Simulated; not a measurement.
# Timings for C3H9GaO: HF and r²SCAN

C3H9GaO has 14 atoms, and is taken here as neutral and with spin multiplicity 1. A run at the r²SCAN-D4/def2-SVP level (133 basis functions) finished in 5.1 s, on 2 threads of an Intel Xeon at 2.5 GHz (Skylake/Cascade Lake). Every run below took under ten seconds.

Neighbour distances include: Ga–O 2.13 Å, Ga–C 2.02 to 2.05 Å, C–O 1.48 Å, C–C 1.53 Å. Single points, computed with an electronic-structure code. Each one ran with 2 threads of an Intel Xeon at 2.5 GHz (Skylake/Cascade Lake).

| Method | Basis | Energy (hartree) | HOMO–LUMO gap (eV) | Wall time | Notes |
| --- | --- | --- | --- | --- | --- |
| r²SCAN-D4 | def2-SVP (133 functions) | −2119.25632 | 5.50 | 5.1 s | no search from other starts |
| HF | STO-3G (47 functions) | −2092.14416 | – | 1.1 s |  |

No cost ratio is given, since the runs differ in settings.

The r²SCAN-D4/def2-SVP run was launched with `dft run input.yaml --threads 2 --pin off --max-ram 5220MiB --events-out events.jsonl --progress --plain --runs-dir runs`.

Times are wall-clock times, each measured once on a shared host, where other jobs can slow it. The times of the program are those of a development build of December 2026. Unless noted, its times include a search for a lower state from other starts. Results belong to these settings; their convergence is not shown here.
